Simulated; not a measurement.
Ge4S4: results and run times by method

Ge4S4 has 8 atoms, and is taken here as neutral and with spin multiplicity 1. A run at the RPA@PBE/def2-SVP level (200 basis functions) needed 9.0 s, on 4 threads of an Arm Neoverse V2, building on an earlier run. Every run below took under a minute.

Neighbour distances: Ge–S 2.47 Å. Single points, run with an electronic-structure code. Settings: no search from other starts. Hardware for each run: 4 threads of an Arm Neoverse V2.

Method         Basis                       Energy (hartree)  Correlation energy (hartree)  HOMO–LUMO gap (eV)  Wall time  Notes
PBE-D4         def2-SVP (200 functions)    −9897.65219       –                             2.72                3.9 s      started from an earlier run
r²SCAN-D3(BJ)  def2-TZVPP (360 functions)  −9900.98813       –                             –                   7.5 s
HF             6-31G (160 functions)       −9890.25752       –                             9.03                3.3 s
B3LYP-D4       6-31G (160 functions)       −9899.76886       –                             3.91                5.5 s
HSE06-D4       def2-TZVP (340 functions)   −9899.52806       –                             3.52                26 s       started from an earlier run; also forces
PBE0-D4        def2-SVP (200 functions)    −9897.96387       –                             4.33                7.0 s      started from an earlier run
B2PLYP         def2-TZVP (340 functions)   −9899.13987       –                             –                   30 s       56 frozen orbitals; started from an earlier run
MP2            def2-SVP (200 functions)    −9891.62459       −1.35932                      –                   7.5 s      56 frozen orbitals; started from an earlier run
RPA@PBE        def2-SVP (200 functions)    −9892.17622       −2.03743                      –                   9.0 s      56 frozen orbitals; started from an earlier run

With matching settings and hardware, B3LYP-D4/6-31G took about 1.7 times as long as HF/6-31G. No ratio to HF/6-31G is drawn for the other higher levels, since the runs differ in settings.

The RPA@PBE/def2-SVP run was launched with:
    dft run in.yaml --threads 4 --pin off --events-out ev --progress --plain --max-ram 4787MiB

Times are wall-clock times, each measured once on a shared host, where other jobs can slow it. The program was a development build of December 2026, and later builds may differ in speed. The results hold for the settings shown, and need not be converged.
